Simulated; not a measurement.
# How long does CCSD(T) take for CH3NS?

CH3NS (SMILES C[N][S-]) has 6 atoms, and is taken here with a charge of −1 and with spin multiplicity 2. A run at the CCSD(T)/def2-SVPD level (91 basis functions) took 11 s, on 2 threads of an Arm Neoverse V1.

Neighbour distances: N–S 1.69 Å, C–N 1.44 Å, C–H 1.11 Å. Single points, computed with an electronic-structure code. Settings: unrestricted. Hardware for each run: 2 threads of an Arm Neoverse V1.

| Method | Basis | Energy (hartree) | Correlation energy (hartree) | Wall time | Notes |
| --- | --- | --- | --- | --- | --- |
| PBE0 | def2-TZVPD (147 functions) | −492.63271 | – | 3.9 s | also forces |
| MP2 | def2-TZVPPD (176 functions) | −492.15245 | −0.54702 | 4.8 s | 7 frozen orbitals |
| CCSD(T) | def2-SVPD (91 functions) | −491.87983 | −0.51205 | 11 s | 7 frozen orbitals |

No ratio to PBE0/def2-TZVPD is drawn for MP2/def2-TZVPPD or CCSD(T)/def2-SVPD, since the runs differ in settings. The highest filled level lies above zero in at least one run, where the extra charge is then held only by the finite basis.

Another geometry was used too. Neighbour distances: N–S 1.65 Å, C–N 1.43 Å, C–H 1.10 to 1.11 Å. Single point, run with an electronic-structure code. Settings: def2-SVPD (91 functions); unrestricted; no search from other starts. r²SCAN-D4 took 2.1 s on 2 threads of an Arm Neoverse V1. Result: energy −492.56660 hartree.

The CCSD(T)/def2-SVPD run was launched with `dft run input.yaml --threads 2 --pin off --max-ram 4350MiB --events-out events.jsonl --progress --plain --runs-dir runs`.

Each time is the wall time of a single run on a host shared with other jobs, which makes it rough. The times of the program are those of a development build of December 2026. Unless noted, its times include a search for a lower state from other starts. The results hold for the settings shown, and need not be converged.
